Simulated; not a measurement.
# What ωB97X-V and r²SCAN0 cost for C4H6O3

C4H6O3 has 13 atoms, and is taken here with a charge of +1 and with spin multiplicity 2. A run at the r²SCAN0-D3(BJ)/def2-SVPD level (197 basis functions) finished in 31 s, on 4 threads of an Arm Neoverse V2. Every run below took under a minute.

Neighbour distances: C–O 1.21 to 1.42 Å, C–C 1.35 to 1.44 Å, O–H 0.96 Å, C–H 1.08 to 1.11 Å. Single point with forces, run with an electronic-structure code. Settings: STO-3G (41 functions); unrestricted. ωB97X-V took 34 s on 4 threads of an Arm Neoverse V2. Result: energy −376.31144 hartree.

Another geometry was used too. Neighbour distances: C–O 1.12 to 1.30 Å, C–C 1.24 to 1.33 Å, O–H 0.89 Å, C–H 0.99 to 1.02 Å. The geometry need not be a minimum. Single point, run with an electronic-structure code. Settings: def2-SVPD (197 functions); unrestricted; scalar-relativistic. r²SCAN0-D3(BJ) took 31 s on 4 threads of an Arm Neoverse V2. Result: energy −380.91377 hartree.

The r²SCAN0-D3(BJ)/def2-SVPD run was launched with `dft run in.yaml --threads 4 --pin off --events-out ev --progress --plain --max-ram 11315MiB`.

Times are wall-clock times, each measured once on a shared host, where other jobs can slow it. The program was a development build of December 2026, and later builds may differ in speed. Unless noted, its times include a search for a lower state from other starts. Results belong to these settings; their convergence is not shown here.
